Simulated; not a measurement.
# How long does HSE06 take for LaTl9Te6?

The system is a crystal of composition LaTl9Te6. A run at the HSE06 level (16 atoms, 2×2×2 k mesh) took 1.7 min, on one NVIDIA H100 GPU and 2 threads of an AMD EPYC 7R13 (Zen 3). Every run below took under five minutes.

Cell: 16 atoms, space group I4/m, edges of 9.155 Å, angles of 121.6°, 121.6° and 87.3°, 33.07 Å³ per atom. Single points with forces, stress and bands on a path, run with an electronic-structure code. Settings: no spin polarisation. Each one ran with one NVIDIA H100 GPU and 2 threads of an AMD EPYC 7R13 (Zen 3).
- PBE (plane waves to 420 eV with PAW; 4×4×4 mesh): 6.7 s; gap 0.53 eV, pressure 1.4 GPa, largest force 0.076 eV/Å
- r²SCAN (plane waves to 500 eV with PAW; 4×4×4 mesh): 6.0 s; gap 0.77 eV, pressure 1.0 GPa, largest force 0.016 eV/Å
- HSE06 (plane waves to 420 eV with PAW; 2×2×2 mesh): 1.7 min; gap 0.82 eV, pressure 1.0 GPa, largest force 0.101 eV/Å
- PBE0 (plane waves to 420 eV with PAW; 2×2×2 mesh): 1.7 min; gap 1.41 eV, pressure 1.0 GPa, largest force 0.103 eV/Å

No ratio to PBE is drawn for r²SCAN, HSE06 or PBE0, since the runs differ in settings.

Starting cell: 16 atoms, space group I4/m, edges of 9.131 Å, angles of 121.8°, 121.8° and 87°, 32.70 Å³ per atom. Relaxation of cell and atoms, computed with an electronic-structure code. Settings: plane waves to 500 eV with PAW; a 4×4×4 k mesh; no spin polarisation. r²SCAN+rVV10 took 22 s on one NVIDIA H100 GPU and 2 threads of an AMD EPYC 7R13 (Zen 3). Result: relaxed volume 33.07 Å³/atom, gap 0.75 eV.

Each time is the wall time of a single run on a shared host, where other jobs can slow it. Other jobs may have used the GPU too. The times of the program are those of a development build of December 2026. Gaps are read on the k mesh, which can miss the band edges. Results belong to these settings; their convergence is not shown here.
